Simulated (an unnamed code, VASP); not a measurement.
# In7S: results and run times by method

The system is a crystal of composition In7S. A run at the r²SCAN level (8 atoms, 6×6×6 k mesh) needed 26 s in the unnamed code, on 1 thread of an Intel Xeon 6975P-C (Granite Rapids).

Starting cell: 8 atoms, space group P-6m2, edges of 7.091, 7.091 and 5.652 Å, angles of 90°, 90° and 120°, 30.76 Å³ per atom. Relaxation of cell and atoms, run with VASP 6.6.1. Settings: plane waves to 500 eV with PAW (In_d, S); a 3×3×3 k mesh; no spin polarisation. PBE result: relaxed volume 26.79 Å³/atom, no gap.

Another cell: 8 atoms, space group P-6m2, edges of 6.620, 6.620 and 5.593 Å, angles of 90°, 90° and 120°, 26.53 Å³ per atom. Single point with forces and stress, run with the unnamed code. Settings: plane waves to 500 eV with PAW; a 6×6×6 k mesh; no spin polarisation. r²SCAN took 26 s on 1 thread of an Intel Xeon 6975P-C (Granite Rapids). Result: no gap, pressure −1.5 GPa, largest force 0.034 eV/Å.

The r²SCAN run was launched with `dft run input.yaml --threads 1 --pin off --max-ram 2560MiB --backend cpu --events-out ev --progress --plain --runs-dir out`.

Times are wall-clock times, each measured once on a shared host, where other jobs can slow it. The unnamed code was a development build of December 2026, and later builds may differ in speed. Results belong to these settings; their convergence is not shown here.
